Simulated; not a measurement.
# What PBE and r²SCAN cost for CuIn

The system is a crystal of composition CuIn. A run at the r²SCAN level (8 atoms, 6×8×6 k mesh) took 2.4 min, on 1 thread of an Arm Neoverse V1. Every run below took under ten minutes.

Cell: 8 atoms, space group Pnma, edges of 6.265, 4.230 and 5.456 Å, angles of 90°, 18.08 Å³ per atom. Single points with forces and stress, run with an electronic-structure code. Settings: a 6×8×6 k mesh; no spin polarisation. Each run used 1 thread of an Arm Neoverse V1.

| Method | Basis | Gap (eV) | Pressure (GPa) | Largest force (eV/Å) | Wall time | Notes |
| --- | --- | --- | --- | --- | --- | --- |
| PBE | PAW, 420 eV | none | 0.0 | 0.001 | 5.1 min | also bands on a path, DOS, Bader charges, populations and fields on a grid |
| r²SCAN | PAW, 500 eV | none | −3.5 | 0.075 | 2.4 min |  |

No cost ratio is given, since the runs differ in settings.

The r²SCAN run was launched with `dft run input.yaml --threads 1 --pin off --max-ram 2560MiB --backend cpu --events-out ev --progress --plain --runs-dir out`.

Each time is the wall time of a single run on a shared host, where other jobs can slow it. The times of the program are those of a development build of December 2026. The results hold for the settings shown, and need not be converged.
